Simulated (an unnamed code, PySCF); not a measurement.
# The cost of calculations on C5H8O2

C5H8O2 (SMILES C=C(CC)C(=O)O) has 15 atoms, and is taken here as neutral and with spin multiplicity 1. A run at the CCSD(T)/def2-TZVPP level (329 basis functions) finished in 14 s in the unnamed code, on one NVIDIA H100 GPU and 2 threads of an AMD EPYC 7R13 (Zen 3).

Neighbour distances: C–O 1.21 to 1.34 Å, C–C 1.33 to 1.53 Å, O–H 0.97 Å, C–H 1.08 to 1.09 Å. Single points, computed with the unnamed code. Hardware for each run: one NVIDIA H100 GPU and 2 threads of an AMD EPYC 7R13 (Zen 3).

| Method | Basis | Energy (hartree) | Correlation energy (hartree) | HOMO–LUMO gap (eV) | Dipole (D) | Wall time | Notes |
| --- | --- | --- | --- | --- | --- | --- | --- |
| BLYP-D4 | def2-TZVPP (329 functions) | −345.84799 | – | 4.18 | – | 3.7 s |  |
| revPBE-D4 | def2-TZVPP (329 functions) | −345.87279 | – | 4.14 | – | 3.6 s |  |
| B97M-V | def2-TZVPP (329 functions) | −345.90279 | – | – | – | 4.9 s |  |
| r²SCAN-D4 | def2-TZVPP (329 functions) | −345.75140 | – | 4.61 | 1.60 | 4.9 s | also forces |
| HSE06-D4 | def2-TZVPP (329 functions) | −345.53164 | – | 5.83 | – | 3.8 s |  |
| PBE0-D4 | def2-TZVPP (329 functions) | −345.55058 | – | 6.61 | – | 3.0 s |  |
| r²SCANh-D4 | def2-TZVPP (329 functions) | −345.73293 | – | 5.60 | – | 4.1 s |  |
| B2PLYP | def2-TZVPP (329 functions) | −345.66401 | – | – | – | 4.5 s | 7 frozen orbitals |
| MP2 | def2-QZVPP (639 functions) | −345.26360 | −1.37890 | – | – | 6.5 s | 7 frozen orbitals |
| RPA@PBE | def2-TZVPP (329 functions) | −345.84521 | −2.05198 | – | – | 4.0 s | 7 frozen orbitals |
| CCSD(T) | def2-TZVPP (329 functions) | −345.25350 | −1.38412 | – | – | 14 s | 7 frozen orbitals |

No ratio to BLYP-D4/def2-TZVPP is drawn for the higher levels, because of different settings or a GPU on a shared host.

Neighbour distances: C–O 1.21 to 1.34 Å, C–C 1.33 to 1.53 Å, O–H 0.97 Å, C–H 1.08 to 1.09 Å. Single points, run with PySCF 2.14.0. Settings: 6-31G* (114 functions). Each run used 1 thread of an Intel Xeon at 2.7 GHz.

| Method | Energy (hartree) | HOMO–LUMO gap (eV) | Dipole (D) | Notes |
| --- | --- | --- | --- | --- |
| PBE | −345.36207 | 4.14 | 1.45 |  |
| r²SCAN | −345.58830 | 4.63 | 1.56 |  |
| PBE0 | −345.39131 | 6.72 | 1.60 |  |
| B2PLYP | −345.41597 | – | – | 7 frozen orbitals |

The CCSD(T)/def2-TZVPP run was launched with `dft run in.yaml --threads 2 --pin off --events-out ev --progress --plain --max-ram 22528MiB --backend cuda --devices 0, --max-vram 18GiB`.

Each time is the wall time of a single run on a host shared with other jobs, which makes it rough. Other jobs may have used the GPU too. The times of the unnamed code are those of a development build of December 2026. Unless noted, its times include a search for a lower state from other starts. Results belong to these settings; their convergence is not shown here.
